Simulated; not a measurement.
# What PBEsol and RPA@PBE cost for CHKOS2

CHKOS2 has 6 atoms, and is taken here as neutral and with spin multiplicity 1. A run at the RPA@PBE/aug-pcseg-1 level (142 basis functions) took 11 s, on 1 thread of an Intel Xeon at 2.7 GHz.

Neighbour distances include: K–S 2.87 Å, K–O 2.63 Å, K–C 3.22 Å, C–S 1.65 to 1.68 Å. Single points, computed with an electronic-structure code. Settings: aug-pcseg-1 (142 functions). Hardware for each run: 1 thread of an Intel Xeon at 2.7 GHz.

| Method | Energy (hartree) | Correlation energy (hartree) | Wall time | Notes |
| --- | --- | --- | --- | --- |
| PBEsol-D4 | −1507.07590 | – | 6.0 s |  |
| HF | −1507.41622 | – | 4.2 s |  |
| revPBE0 | −1509.91428 | – | 11 s |  |
| r²SCAN0-D3(BJ) | −1510.00639 | – | 10 s |  |
| r²SCAN50-D3(BJ) | −1509.97097 | – | 12 s |  |
| RPA@PBE | −1508.49609 | −1.12426 | 11 s | 17 frozen orbitals |

At the same numerical settings on the same kind of machine, r²SCAN50-D3(BJ) took about 2.1 times as long as PBEsol-D4, and RPA@PBE about 1.9 times.

The RPA@PBE run was launched with `dft run input.yaml --threads 1 --pin off --max-ram 2610MiB --events-out events.jsonl --progress --plain --runs-dir runs`.

Each time is the wall time of a single run on a shared host, where other jobs can slow it. The program was a development build of December 2026, and later builds may differ in speed. Unless noted, its times include a search for a lower state from other starts. Results belong to these settings; their convergence is not shown here.
